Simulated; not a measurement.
# Timings for CH3BCl: PBE, CCSD(T) and more

CH3BCl has 6 atoms, and is taken here with a charge of −1 and with spin multiplicity 1. A run at the CCSD(T)/def2-TZVPPD level (176 basis functions) needed 33 s, on 2 threads of an Arm Neoverse V1. Every run below took under a minute.

Neighbour distances: C–Cl 1.80 Å, B–C 1.44 Å, C–H 1.09 Å, B–H 1.21 to 1.22 Å. Single points, computed with an electronic-structure code. Settings: def2-TZVPPD (176 functions). Hardware for each run: 2 threads of an Arm Neoverse V1.
- PBE-D4: 1.8 s; energy −524.72302 hartree
- r²SCAN-D4: 3.6 s; energy −524.93065 hartree
- B3LYP-D4: 3.7 s; energy −525.03902 hartree
- PBE0-D4: 2.5 s; energy −524.76821 hartree, HOMO–LUMO gap 4.04 eV
- ωB97M-V: 9.5 s; energy −524.94391 hartree
- CCSD(T) (7 frozen orbitals): 33 s; energy −524.35753 hartree, correlation energy −0.54749 hartree

At the same numerical settings on the same kind of machine, r²SCAN-D4 took about 2.0 times as long as PBE-D4, ωB97M-V about 5.3 times and CCSD(T) about 18 times.

The CCSD(T) run was launched with `dft run in.yaml --threads 2 --pin off --events-out ev --progress --plain --max-ram 4352MiB`.

Times are wall-clock times, each measured once on a shared host, where other jobs can slow it. The program was a development build of December 2026, and later builds may differ in speed. Unless noted, its times include a search for a lower state from other starts. The results hold for the settings shown, and need not be converged.
